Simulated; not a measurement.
# PtPd3Se8 at 3 levels of theory: results, times and hardware

The system is a crystal of composition PtPd3Se8. A run at the r²SCAN level (12 atoms, 6×6×8 k mesh) finished in 47 s, on 4 threads of an AMD EPYC 9R45 (Zen 5). Every run below took under ten minutes.

Cell: 12 atoms, space group P-3m1, edges of 7.601, 7.601 and 5.008 Å, angles of 90°, 90° and 120°, 20.88 Å³ per atom. Single points with forces and stress, computed with an electronic-structure code. Settings: no spin polarisation.

| Method | Basis | k mesh | Gap (eV) | Pressure (GPa) | Largest force (eV/Å) | Wall time | Hardware | Notes |
| --- | --- | --- | --- | --- | --- | --- | --- | --- |
| PBE | PAW, 420 eV | 3×3×4 | none | 0.0 | 0.014 | 2.0 s | 4 threads, AMD EPYC 9R45 (Zen 5) |  |
| PBEsol | PAW, 420 eV | 6×6×8 | none | −4.8 | 0.234 | 7.3 min | 1 thread, AMD EPYC (Zen 3) | also bands on a path, DOS and populations |
| r²SCAN | PAW, 500 eV | 6×6×8 | none | −2.0 | 0.182 | 47 s | 4 threads, AMD EPYC 9R45 (Zen 5) | also bands on a path, DOS, populations and fields on a grid |

No ratio to PBE is drawn for r²SCAN, since the runs differ in settings.

The r²SCAN run was launched with `dft run input.yaml --threads 4 --pin off --max-ram 8192MiB --backend cpu --events-out ev --progress --plain --runs-dir out`.

Times are wall-clock times, each measured once on a host shared with other jobs, which makes it rough. The times of the program are those of a development build of December 2026. The results hold for the settings shown, and need not be converged.
